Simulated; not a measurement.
# CHSSi2: results and run times by method

CHSSi2 (SMILES [Si]=C[Si]#[S+]) has 5 atoms, and is taken here with a charge of +1 and with spin multiplicity 1. A run at the CCSD(T)/def2-TZVP level (148 basis functions) needed 26 s, on 1 thread of an Intel Xeon 6975P-C (Granite Rapids). Every run below took under a minute.

Neighbour distances: Si–S 1.97 Å, Si–C 1.80 to 1.82 Å, C–H 1.10 Å. Single points, computed with an electronic-structure code. Hardware for each run: 1 thread of an Intel Xeon 6975P-C (Granite Rapids).

| Method | Basis | Energy (hartree) | Wall time | Notes |
| --- | --- | --- | --- | --- |
| r²SCAN-D4 | def2-SVP (73 functions) | −1015.09794 | 2.1 s | no search from other starts |
| HF | STO-3G (33 functions) | −1002.07910 | 0.37 s |  |

No cost ratio is given, since the runs differ in settings.

Another geometry was used too. Neighbour distances: Si–S 1.91 Å, Si–C 1.75 to 1.76 Å, C–H 1.11 Å. Single point, computed with an electronic-structure code. Settings: def2-TZVP (148 functions). CCSD(T) (16 frozen orbitals) took 26 s on 1 thread of an Intel Xeon 6975P-C (Granite Rapids). Result: energy −1014.12764 hartree, correlation energy −0.55665 hartree.

The CCSD(T)/def2-TZVP run was launched with `dft run input.yaml --threads 1 --pin off --max-ram 2610MiB --events-out events.jsonl --progress --plain --runs-dir runs`.

Times are wall-clock times, each measured once on a host shared with other jobs, which makes it rough. The times of the program are those of a development build of December 2026. Unless noted, its times include a search for a lower state from other starts. Results belong to these settings; their convergence is not shown here.
